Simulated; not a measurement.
How long does HSE06 take for RbHO?

The system is a crystal of composition RbHO. A run at the HSE06 level (6 atoms, 4×4×4 k mesh) needed 44 s, on 4 threads of an Arm Neoverse N1. Every run below took under five minutes.

Cell: 6 atoms, space group Cmc2_1, edges of 5.797, 5.797 and 4.219 Å, angles of 90°, 90° and 138.4°, 15.69 Å³ per atom. Single points with forces and stress, computed with an electronic-structure code. Settings: no spin polarisation.

Method  Basis        k mesh  Gap (eV)  Pressure (GPa)  Largest force (eV/Å)  Wall time  Hardware                    Notes
PBE     PAW, 420 eV  4×4×4   3.71      2.0             0.460                 2.2 s      4 threads, Arm Neoverse N1
r²SCAN  PAW, 500 eV  6×6×6   4.33      0.0             0.003                 14 s       4 threads, Arm Neoverse N1  also bands on a path
HSE06   PAW, 420 eV  4×4×4   5.32      0.5             0.174                 44 s       4 threads, Arm Neoverse N1
PBE0    PAW, 420 eV  4×4×4   6.07      0.4             0.171                 57 s       4 threads, Arm Neoverse V1  also bands on a path

With matching settings and hardware, HSE06 took about 20 times as long as PBE. No ratio to PBE is drawn for r²SCAN or PBE0, since the runs differ in hardware or settings. The gap is 1.61 eV wider with HSE06 than with PBE.

Starting cell: 6 atoms, space group Cmc2_1, edges of 5.967, 5.967 and 4.259 Å, angles of 90°, 90° and 138.6°, 16.72 Å³ per atom. Relaxations of cell and atoms, computed with an electronic-structure code. Settings: a 6×6×6 k mesh; no spin polarisation. Each one ran with 4 threads of an Arm Neoverse V1.

Method  Basis        Relaxed volume (Å³/atom)  Gap (eV)  Wall time  Notes
PBEsol  PAW, 420 eV  15.11                     3.65      39 s       also fields on a grid
r²SCAN  PAW, 500 eV  15.69                     4.33      62 s

No ratio is drawn from the two times, since the runs differ in settings.

The HSE06 run was launched with:
    dft run input.yaml --threads 4 --pin off --max-ram 4608MiB --backend cpu --events-out ev --progress --plain --runs-dir out

Times are wall-clock times, each measured once on a host shared with other jobs, which makes it rough. The program was a development build of December 2026, and later builds may differ in speed. Gaps are read on the k mesh, which can miss the band edges. Results belong to these settings; their convergence is not shown here.
